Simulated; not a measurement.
# What HF and r²SCAN cost for C2H4ClGa

C2H4ClGa (SMILES [Cl][Ga]1[CH2][CH2]1) has 8 atoms, and is taken here as neutral and with spin multiplicity 1. A run at the r²SCAN-D4/def2-SVP level (98 basis functions) needed 1.9 s, on 2 threads of an Arm Neoverse V1.

Neighbour distances: Ga–Cl 2.09 Å, Ga–C 2.00 Å, C–C 1.66 Å, C–H 1.09 Å. Single points, computed with an electronic-structure code. Each run used 2 threads of an Arm Neoverse V1.
- r²SCAN-D4 (def2-SVP, 98 functions; no search from other starts): 1.9 s; energy −2463.11036 hartree
- HF (STO-3G, 41 functions): 0.22 s; energy −2432.58690 hartree

No cost ratio is given, since the runs differ in settings.

The r²SCAN-D4/def2-SVP run was launched with `dft run input.yaml --threads 2 --pin off --max-ram 4350MiB --events-out events.jsonl --progress --plain --runs-dir runs`.

Times are wall-clock times, each measured once on a host shared with other jobs, which makes it rough. The times of the program are those of a development build of December 2026. Unless noted, its times include a search for a lower state from other starts. Results belong to these settings; their convergence is not shown here.
